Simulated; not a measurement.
ZrHO at 12 levels of theory: results, times and hardware

ZrHO has 3 atoms, and is taken here with a charge of +1 and with spin multiplicity 3, which need not be its ground state. A run at the CCSDT(Q)/def2-TZVPP level (101 basis functions) finished in 28 s, on one NVIDIA H100 GPU and 2 threads of an AMD EPYC 7R13 (Zen 3). Every run below took under five minutes.

Neighbour distances: Zr–O 1.79 Å, Zr–H 2.02 Å. Single points, run with an electronic-structure code. Settings: def2-TZVPP (101 functions); core potential.

Method    Energy (hartree)  Correlation energy (hartree)  Wall time  Hardware                                            Notes
PBE       −122.47548        –                             4.8 s      1 × NVIDIA H100 + 2 threads, AMD EPYC 7R13 (Zen 3)  unrestricted
revPBE    −122.56615        –                             4.9 s      1 × NVIDIA H100 + 2 threads, AMD EPYC 7R13 (Zen 3)  unrestricted
r²SCAN    −122.52349        –                             8.0 s      1 × NVIDIA H100 + 2 threads, AMD EPYC 7R13 (Zen 3)  unrestricted
HF        −121.67678        –                             12 s       1 thread, AMD EPYC 7R13 (Zen 3)                     unrestricted
B3LYP     −122.54846        –                             4.0 s      1 × NVIDIA H100 + 2 threads, AMD EPYC 7R13 (Zen 3)  unrestricted
PBE0      −122.43572        –                             3.8 s      1 × NVIDIA H100 + 2 threads, AMD EPYC 7R13 (Zen 3)  unrestricted
ωB97M-V   −122.41102        –                             11 s       1 × NVIDIA H100 + 2 threads, AMD EPYC 7R13 (Zen 3)  unrestricted
B2PLYP    −122.33363        –                             7.0 s      1 × NVIDIA H100 + 2 threads, AMD EPYC 7R13 (Zen 3)  5 frozen orbitals; unrestricted
RPA@PBE   −122.16100        −0.54603                      8.0 s      1 × NVIDIA H100 + 2 threads, AMD EPYC 7R13 (Zen 3)  5 frozen orbitals; unrestricted
CCSD(T)   −122.00575        −0.35188                      67 s       1 × NVIDIA H100 + 2 threads, AMD EPYC 7R13 (Zen 3)  5 frozen orbitals; restricted open-shell
CCSDT(Q)  −122.00381        −0.34993                      28 s       1 × NVIDIA H100 + 2 threads, AMD EPYC 7R13 (Zen 3)  5 frozen orbitals; restricted open-shell

No ratio to PBE is drawn for the higher levels, because of different settings or searches for a lower state. Some correlated runs don't start from the lowest Hartree–Fock determinant. CCSDT(Q) lies 1.94 millihartree above CCSD(T). The T1 diagnostic reaches 0.063, so coupled cluster is less dependable here than usual. A busy host probably lengthened the run of B2PLYP.

Another geometry was used too. Neighbour distances: Zr–O 1.72 Å, Zr–H 1.86 Å. Single points, computed with an electronic-structure code. Settings: def2-SVP (50 functions); core potential. Each run used 1 thread of an Arm Neoverse V1.

Method  Energy (hartree)  Correlation energy (hartree)  Wall time  Notes
PBE     −122.36491        –                             12 s       unrestricted
MP2     −121.88841        −0.28590                      9.0 s      5 frozen orbitals; restricted open-shell; scalar-relativistic

No ratio is drawn from the two times, since the runs differ in settings.

The CCSDT(Q)/def2-TZVPP run was launched with:
    dft run in.yaml --threads 2 --pin off --events-out ev --progress --plain --max-ram 16896MiB --backend cuda --devices 0, --max-vram 18GiB

Times are wall-clock times, each measured once on a shared host, where other jobs can slow it. Other jobs may have used the GPU too. The program was a development build of December 2026, and later builds may differ in speed. Unless noted, its times include a search for a lower state from other starts. Results belong to these settings; their convergence is not shown here.
